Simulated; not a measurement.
# How long does CCSD(T) take for C4H9FN2Si?

C4H9FN2Si (SMILES C#CCN(C)[SiH](N)F) has 17 atoms, and is taken here as neutral and with spin multiplicity 1. A run at the CCSD(T)/def2-SVP level (161 basis functions) took 45 s, on 4 threads of an Arm Neoverse V2.

Neighbour distances include: Si–F 1.63 Å, Si–N 1.71 to 1.72 Å, C–N 1.45 Å, C–C 1.21 to 1.47 Å. Single points, computed with an electronic-structure code. Hardware for each run: 4 threads of an Arm Neoverse V2.
- MP2 (def2-TZVPP, 385 functions; 12 frozen orbitals): 9.6 s; energy −655.64046 hartree, correlation energy −1.43846 hartree
- CCSD(T) (def2-SVP, 161 functions; 12 frozen orbitals): 45 s; energy −654.91016 hartree, correlation energy −1.24992 hartree

No ratio is drawn from the two times, since the runs differ in settings.

Another geometry was used too. Neighbour distances include: Si–F 1.62 Å, Si–N 1.71 Å, C–N 1.44 to 1.45 Å, C–C 1.20 to 1.45 Å. Single point, computed with an electronic-structure code. Settings: def2-SVP (161 functions); no search from other starts. r²SCAN-D4 took 1.9 s on 4 threads of an Arm Neoverse V2. Result: energy −656.12204 hartree.

The CCSD(T)/def2-SVP run was launched with `dft run input.yaml --threads 4 --pin off --max-ram 7830MiB --events-out events.jsonl --progress --plain --runs-dir runs`.

Times are wall-clock times, each measured once on a host shared with other jobs, which makes it rough. The times of the program are those of a development build of December 2026. Unless noted, its times include a search for a lower state from other starts. Results belong to these settings; their convergence is not shown here.
